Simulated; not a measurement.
# C6H16BN at 8 levels of theory: results, times and hardware

C6H16BN has 24 atoms, and is taken here with a charge of +1 and with spin multiplicity 2. A run at the CCSD(T)/def2-TZVPP level (472 basis functions) took 6.8 min, on one NVIDIA H100 GPU and 4 threads of an AMD EPYC 7R13 (Zen 3). Every run below took under ten minutes.

Neighbour distances include: C–N 1.47 to 1.48 Å, B–N 1.39 Å, C–C 1.52 to 1.53 Å, C–H 1.09 Å. Single points, run with an electronic-structure code. Settings: unrestricted. Each run used one NVIDIA H100 GPU and 4 threads of an AMD EPYC 7R13 (Zen 3).

| Method | Basis | Energy (hartree) | Correlation energy (hartree) | Wall time | Notes |
| --- | --- | --- | --- | --- | --- |
| PBE-D4 | def2-TZVPP (472 functions) | −317.24994 | – | 9.0 s |  |
| r²SCAN-D4 | def2-TZVPP (472 functions) | −317.49482 | – | 6.5 s |  |
| B3LYP-D4 | def2-TZVPP (472 functions) | −317.73532 | – | 6.0 s |  |
| PBE0-D4 | def2-TZVPP (472 functions) | −317.30467 | – | 7.0 s |  |
| ωB97M-V | def2-TZVPP (472 functions) | −317.50450 | – | 7.0 s |  |
| B2PLYP | def2-TZVPP (472 functions) | −317.37806 | – | 6.5 s | 8 frozen orbitals |
| MP2 | def2-QZVPP (936 functions) | −316.92807 | −1.40622 | 27 s | 8 frozen orbitals |
| CCSD(T) | def2-TZVPP (472 functions) | −316.98074 | −1.47419 | 6.8 min | 8 frozen orbitals |

No ratio to PBE-D4/def2-TZVPP is drawn for the higher levels, because of different settings or searches for a lower state.

The CCSD(T)/def2-TZVPP run was launched with `dft run in.yaml --threads 4 --pin off --events-out ev --progress --plain --max-ram 66560MiB --backend cuda --devices 0, --max-vram 37GiB`.

Each time is the wall time of a single run on a shared host, where other jobs can slow it. Other jobs may have used the GPU too. The program was a development build of December 2026, and later builds may differ in speed. Unless noted, its times include a search for a lower state from other starts. The results hold for the settings shown, and need not be converged.
